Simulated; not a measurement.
# AlSiH3SO: results and run times by method

AlSiH3SO (SMILES [SH][Al]1[O][SiH2]1) has 7 atoms, and is taken here as neutral and with spin multiplicity 1. A run at the CCSD(T)/def2-TZVPP level (199 basis functions) needed 60 s, on 2 threads of an Arm Neoverse V1. Every run below took under five minutes.

Neighbour distances include: Al–S 2.17 Å, Al–Si 2.27 Å, Si–O 1.68 Å, Al–O 1.74 Å. Single points, run with an electronic-structure code. Settings: def2-TZVPP (199 functions). Each one ran with 2 threads of an Arm Neoverse V1.

| Method | Energy (hartree) | Correlation energy (hartree) | HOMO–LUMO gap (eV) | Wall time | Notes |
| --- | --- | --- | --- | --- | --- |
| PBE-D4 | −1006.75322 | – | – | 2.7 s |  |
| r²SCAN-D4 | −1007.17120 | – | – | 6.5 s |  |
| B3LYP-D4 | −1007.35428 | – | – | 3.8 s |  |
| PBE0-D4 | −1006.83210 | – | 4.78 | 4.1 s |  |
| ωB97M-V | −1007.20262 | – | – | 13 s |  |
| CCSD(T) | −1005.79944 | −0.66641 | – | 60 s | 16 frozen orbitals |

At the same numerical settings on the same kind of machine, r²SCAN-D4 took about 2.4 times as long as PBE-D4, ωB97M-V about 4.6 times and CCSD(T) about 22 times.

The CCSD(T) run was launched with `dft run in.yaml --threads 2 --pin off --events-out ev --progress --plain --max-ram 4352MiB`.

Times are wall-clock times, each measured once on a host shared with other jobs, which makes it rough. The times of the program are those of a development build of December 2026. Unless noted, its times include a search for a lower state from other starts. The results hold for the settings shown, and need not be converged.
